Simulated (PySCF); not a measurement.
# Timings for C4H10O3S: B97-2 and B3LYP

C4H10O3S (SMILES CCCS(=O)(=O)OC) has 18 atoms, and is taken here as neutral and with spin multiplicity 1. A run at the B3LYP/def2-SVP level (166 basis functions) took 13 s in PySCF, on 1 thread of an Arm Neoverse V2.

Neighbour distances include: S–O 1.43 to 1.63 Å, C–S 1.81 Å, C–O 1.41 Å, C–C 1.51 to 1.52 Å. NMR calculation, run with PySCF 2.14.0 (with in-house routines). Settings: pcSseg-1 (193 functions); density fitting; continuum solvent, chloroform. B97-2 took 30 s on 1 thread of an Arm Neoverse V2. Result: mean C shielding 149.4 ppm, mean H shielding 29.19 ppm, HOMO–LUMO gap 9.53 eV.

The geometry is the same as above. Single point, computed with PySCF 2.14.0 (with in-house routines). Settings: def2-SVP (166 functions); density fitting; continuum solvent, chloroform. B3LYP took 13 s on 1 thread of an Arm Neoverse V2. Result: energy −781.83759 hartree, HOMO–LUMO gap 9.44 eV, dipole 3.44 D.

Times are wall-clock times, each measured once on a shared host, where other jobs can slow it. Results belong to these settings; their convergence is not shown here.
